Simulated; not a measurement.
The cost of calculations on C3H4S

C3H4S (SMILES CC#CS) has 8 atoms, and is taken here as neutral and with spin multiplicity 3, which need not be its ground state. A run at the CCSD(T)/cc-pVDZ level (80 basis functions) needed 60 s, on 1 thread of an Intel Xeon Platinum 8488C (Sapphire Rapids). Every run below took under five minutes.

Neighbour distances: C–S 1.68 Å, C–C 1.21 to 1.45 Å, S–H 1.35 Å, C–H 1.09 Å. Single points, computed with an electronic-structure code. Settings: cc-pVDZ (80 functions); unrestricted. Each one ran with 1 thread of an Intel Xeon Platinum 8488C (Sapphire Rapids).

Method   Energy (hartree)  Correlation energy (hartree)  Wall time  Notes
PBE      −514.35799        –                             8.4 s
SVWN5    −512.21511        –                             4.5 s
r²SCAN   −514.58516        –                             16 s
HF       −513.23053        –                             15 s
B3LYP    −514.69850        –                             14 s
PBE0     −514.39655        –                             14 s
ωB97M-V  −514.58650        –                             2.1 min
B2PLYP   −514.39970        –                             26 s       8 frozen orbitals
MP2      −513.71099        −0.48046                      9.9 s      8 frozen orbitals
RPA@PBE  −514.04139        −0.86016                      14 s       8 frozen orbitals
CCSD(T)  −513.79454        −0.56401                      60 s       8 frozen orbitals

No ratio to PBE is drawn for the higher levels, because of different settings or searches for a lower state. MP2 gives 85 % of the correlation energy of CCSD(T). The T1 diagnostic reaches 0.076, so coupled cluster is less dependable here than usual.

The CCSD(T) run was launched with:
    dft run molecule.yaml --threads 1 --pin off --max-ram 2610MiB --events-out events.jsonl --progress --plain --runs-dir runs

Times are wall-clock times, each measured once on a shared host, where other jobs can slow it. The times of the program are those of a development build of December 2026. Unless noted, its times include a search for a lower state from other starts. The results hold for the settings shown, and need not be converged.
